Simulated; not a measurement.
# C4H4ClNO: results and run times by method

C4H4ClNO (SMILES Cc1ncc(Cl)o1) has 11 atoms, and is taken here as neutral and with spin multiplicity 3, which need not be its ground state. A run at the PBE0/def2-SVPD level (182 basis functions) took 12 s, on 2 threads of an Intel Xeon at 2.7 GHz. Every run below took under a minute.

Neighbour distances include: C–Cl 1.71 Å, C–O 1.36 to 1.37 Å, C–N 1.30 to 1.38 Å, C–C 1.36 to 1.49 Å. Single point, run with an electronic-structure code. Settings: def2-SVPD (182 functions); unrestricted. PBE0 took 12 s on 2 threads of an Intel Xeon at 2.7 GHz. Result: energy −744.04428 hartree.

Another geometry was used too. Neighbour distances include: C–Cl 1.70 Å, C–O 1.35 Å, C–N 1.29 to 1.37 Å, C–C 1.36 to 1.48 Å. Single point, run with an electronic-structure code. Settings: def2-SVP (122 functions); unrestricted; no search from other starts. r²SCAN-D4 took 6.9 s on 2 threads of an Intel Xeon at 2.5 GHz (Skylake/Cascade Lake). Result: energy −744.30757 hartree.

The PBE0/def2-SVPD run was launched with `dft run input.yaml --threads 2 --pin off --max-ram 4350MiB --events-out events.jsonl --progress --plain --runs-dir runs`.

Each time is the wall time of a single run on a host shared with other jobs, which makes it rough. The times of the program are those of a development build of December 2026. Unless noted, its times include a search for a lower state from other starts. The results hold for the settings shown, and need not be converged.
